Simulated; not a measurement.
# CaI2 at 10 levels of theory: results, times and hardware

CaI2 has 3 atoms, and is taken here as neutral and with spin multiplicity 1. A run at the CCSD(T)/def2-TZVPP level (136 basis functions) took 9.5 s, on 4 threads of an Arm Neoverse V2, building on an earlier run.

Neighbour distances: Ca–I 2.83 Å. Single points, computed with an electronic-structure code. Settings: no search from other starts; core potential. Hardware for each run: 4 threads of an Arm Neoverse V2.

| Method | Basis | Energy (hartree) | Correlation energy (hartree) | HOMO–LUMO gap (eV) | Wall time | Notes |
| --- | --- | --- | --- | --- | --- | --- |
| BLYP-D4 | def2-TZVP (136 functions) | −1273.07052 | – | 3.04 | 1.1 s | started from an earlier run |
| PBE-D4 | def2-TZVP (136 functions) | −1272.92513 | – | 3.23 | 0.85 s | started from an earlier run |
| r²SCAN-D4 | def2-TZVP (136 functions) | −1273.37286 | – | 4.00 | 2.3 s | started from an earlier run |
| B3LYP-D4 | def2-TZVP (136 functions) | −1273.38724 | – | 4.46 | 1.4 s | started from an earlier run |
| LC-ωPBE | def2-TZVP (136 functions) | −1273.09283 | – | 9.39 | 1.2 s | started from an earlier run |
| PBE0-D4 | def2-TZVP (136 functions) | −1273.02715 | – | 5.03 | 1.5 s | started from an earlier run |
| B2PLYP | def2-SVPD (97 functions) | −1272.34291 | – | – | 4.0 s | 13 frozen orbitals; also forces |
| MP2 | def2-TZVP (136 functions) | −1271.45547 | −1.18170 | – | 1.1 s | 13 frozen orbitals; started from an earlier run |
| RPA@PBE | def2-TZVP (136 functions) | −1271.75926 | −1.52077 | – | 2.6 s | 13 frozen orbitals; started from an earlier run |
| CCSD(T) | def2-TZVPP (136 functions) | −1271.43665 | −1.16288 | – | 9.5 s | 13 frozen orbitals; started from an earlier run |

No ratio to PBE-D4/def2-TZVP is drawn for the higher levels, because of different settings or a start from an earlier run.

The CCSD(T)/def2-TZVPP run was launched with `dft run in.yaml --threads 4 --pin off --events-out ev --progress --plain --max-ram 3916MiB`.

Each time is the wall time of a single run on a shared host, where other jobs can slow it. The program was a development build of December 2026, and later builds may differ in speed. Results belong to these settings; their convergence is not shown here.
